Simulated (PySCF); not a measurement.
# C4H6O2: results and run times by method

C4H6O2 (SMILES OC1=CCCO1) has 12 atoms, and is taken here as neutral and with spin multiplicity 1. A run at the PBE0-D3(BJ)/def2-TZVP level (222 basis functions) took 9.6 s in PySCF, on 1 thread of an Arm Neoverse V1. Every run below took under a minute.

Neighbour distances: C–O 1.33 to 1.43 Å, C–C 1.34 to 1.54 Å, O–H 0.97 Å, C–H 1.09 to 1.11 Å. Single points, computed with PySCF 2.14.0 (with in-house routines). Settings: def2-TZVP (222 functions); density fitting. Each run used 1 thread of an Arm Neoverse V1.

| Method | Energy (hartree) | HOMO–LUMO gap (eV) | Dipole (D) | Wall time |
| --- | --- | --- | --- | --- |
| BP86-D3(BJ) | −306.58892 | 5.00 | 1.39 | 22 s |
| B97-2 | −306.46660 | 6.73 | 1.42 | 10 s |
| CAM-B3LYP-D3(BJ) | −306.44700 | 9.10 | 1.48 | 13 s |
| PBE0-D3(BJ) | −306.23801 | 6.96 | 1.43 | 9.6 s |

With matching settings and hardware, PBE0-D3(BJ) took about 0.43 times as long as BP86-D3(BJ). A ratio under one can come from fewer iterations or a quieter host.

Each time is the wall time of a single run on a shared host, where other jobs can slow it. The results hold for the settings shown, and need not be converged.
